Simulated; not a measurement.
The cost of calculations on C2H7CaSn

C2H7CaSn has 11 atoms, and is taken here with a charge of +1 and with spin multiplicity 1. A run at the r²SCAN-D4/def2-SVP level (113 basis functions) took 3.3 s, on 2 threads of an Arm Neoverse V1.

Neighbour distances: Sn–C 2.29 Å, C–C 1.54 Å, Ca–H 1.71 to 2.53 Å, C–H 1.09 to 1.12 Å. Single points, computed with an electronic-structure code. Hardware for each run: 2 threads of an Arm Neoverse V1.

Method     Basis                     Energy (hartree)  Wall time  Notes
r²SCAN-D4  def2-SVP (113 functions)  −971.87476        3.3 s      no search from other starts; core potential
HF         STO-3G (57 functions)     −6711.89238       0.52 s

No cost ratio is given, since the runs differ in settings.

The r²SCAN-D4/def2-SVP run was launched with:
    dft run input.yaml --threads 2 --pin off --max-ram 4350MiB --events-out events.jsonl --progress --plain --runs-dir runs

Times are wall-clock times, each measured once on a host shared with other jobs, which makes it rough. The times of the program are those of a development build of December 2026. Unless noted, its times include a search for a lower state from other starts. Results belong to these settings; their convergence is not shown here.
